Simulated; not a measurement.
Sc2RuPd: results and run times by method

The system is a crystal of composition Sc2RuPd. A relaxation of cell and atoms at the r²SCAN level (4 atoms, 12×12×12 k mesh) needed 96 s, on 1 thread of an Arm Neoverse V1.

Starting cell: 4 atoms, space group Fm-3m, edges of 4.581 Å, angles of 60°, 16.99 Å³ per atom. Relaxations of cell and atoms, run with an electronic-structure code. Settings: a 12×12×12 k mesh; no spin polarisation. Each run used 1 thread of an Arm Neoverse V1.

Method  Basis        Relaxed volume (Å³/atom)  Gap (eV)  Wall time
PBE     PAW, 420 eV  17.19                     none      40 s
r²SCAN  PAW, 500 eV  16.89                     none      96 s

No ratio is drawn from the two times, since the runs differ in settings.

The r²SCAN run was launched with:
    dft run input.yaml --threads 1 --pin off --max-ram 2560MiB --backend cpu --events-out ev --progress --plain --runs-dir out

Times are wall-clock times, each measured once on a shared host, where other jobs can slow it. The program was a development build of December 2026, and later builds may differ in speed. The results hold for the settings shown, and need not be converged.
